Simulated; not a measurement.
# Timings for C3H5O: PBE, CCSD(T) and more

C3H5O (SMILES C=CO[CH2+]) has 9 atoms, and is taken here with a charge of +1 and with spin multiplicity 1. A run at the CCSD(T)/def2-TZVPP level (194 basis functions) needed 56 s, on 2 threads of an Arm Neoverse V2. Every run below took under a minute.

Neighbour distances: C–O 1.24 to 1.41 Å, C–C 1.32 Å, C–H 1.08 to 1.09 Å. Single points, computed with an electronic-structure code. Settings: def2-TZVPP (194 functions). Hardware for each run: 2 threads of an Arm Neoverse V2.
- PBE-D4: 1.7 s; energy −192.03540 hartree
- r²SCAN-D4: 3.4 s; energy −192.15664 hartree
- B3LYP-D4: 2.3 s; energy −192.28085 hartree
- PBE0-D4: 2.3 s; energy −192.04237 hartree, HOMO–LUMO gap 4.97 eV
- ωB97M-V: 7.0 s; energy −192.18490 hartree
- CCSD(T) (4 frozen orbitals): 56 s; energy −191.87800 hartree, correlation energy −0.75222 hartree

On like hardware and at like settings, r²SCAN-D4 took about 2.0 times as long as PBE-D4, ωB97M-V about 4.1 times and CCSD(T) about 33 times.

The CCSD(T) run was launched with `dft run in.yaml --threads 2 --pin off --events-out ev --progress --plain --max-ram 4352MiB`.

Times are wall-clock times, each measured once on a shared host, where other jobs can slow it. The program was a development build of December 2026, and later builds may differ in speed. Unless noted, its times include a search for a lower state from other starts. The results hold for the settings shown, and need not be converged.
